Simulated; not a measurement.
# Ge4H4O10: results and run times by method

Ge4H4O10 has 18 atoms, and is taken here as neutral and with spin multiplicity 3, which need not be its ground state. A run at the PBE0-D4/def2-SVP level (288 basis functions) took 97 s, on 4 threads of an Intel Xeon at 2.5 GHz. Every run below took under five minutes.

Neighbour distances include: Ge–Ge 2.60 to 2.79 Å, Ge–O 1.64 to 2.19 Å, O–O 1.46 Å, Ge–H 1.53 Å. Single points, run with an electronic-structure code. Settings: def2-SVP (288 functions); unrestricted; no search from other starts. Each one ran with 4 threads of an Intel Xeon at 2.5 GHz.

| Method | Energy (hartree) | Wall time | Notes |
| --- | --- | --- | --- |
| PBE-D4 | −9059.06966 | 50 s | started from an earlier run |
| r²SCAN-D4 | −9060.66226 | 79 s | started from an earlier run |
| PBE0-D4 | −9059.18449 | 97 s |  |

No ratio to PBE-D4 is drawn for r²SCAN-D4 or PBE0-D4, because of different settings or a start from an earlier run.

The PBE0-D4 run was launched with `dft run in.yaml --threads 4 --pin off --events-out ev --progress --plain --max-ram 6963MiB`.

Each time is the wall time of a single run on a host shared with other jobs, which makes it rough. The times of the program are those of a development build of December 2026. Results belong to these settings; their convergence is not shown here.
